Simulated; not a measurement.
# What PBEsol and HSE06 cost for BeGa32Sb32

The system is a supercell of composition BeGa32Sb32 with a charge of −1 per cell. A run at the HSE06 level (65 atoms, 1×1×1 shifted k mesh) took 3.1 min, on one NVIDIA GB300 GPU and 8 threads of an Arm Neoverse V2.

Cell: 65 atoms, edges of 12.227 Å, angles of 90°, 28.12 Å³ per atom. Single point with forces, populations and analysis of states, computed with an electronic-structure code. Settings: plane waves to 420 eV with PAW; a 1×1×1 shifted k mesh; spin-polarised; symmetry off. HSE06 took 3.1 min on one NVIDIA GB300 GPU and 8 threads of an Arm Neoverse V2. Result: largest force 0.169 eV/Å.

At one k point in this cell, the results of HSE06 may be off.

Starting cell: 65 atoms, edges of 12.227 Å, angles of 90°, 28.12 Å³ per atom. Its atoms' positions may differ from those above. Relaxation of the atoms, computed with an electronic-structure code. Further output: populations. Settings: plane waves to 420 eV with PAW; a 1×1×1 shifted k mesh; spin-polarised; symmetry off. PBEsol took 41 s on one NVIDIA GB300 GPU and 8 threads of an Arm Neoverse V2. Result: gap 0.07 eV, net moment 0.95 μB.

The HSE06 run was launched with `dft run in.yaml --threads 8 --pin off --max-ram 118750MiB --runs-dir r --events-out ev --progress --plain --backend cuda --devices 0,`.

Each time is the wall time of a single run on a shared host, where other jobs can slow it. Other jobs may have used the GPU too. The program was a development build of December 2026, and later builds may differ in speed. With spin, its times can include a search for a lower state. Gaps lie between the cell's highest filled and lowest empty level on the k mesh. The results hold for the settings shown, and need not be converged.
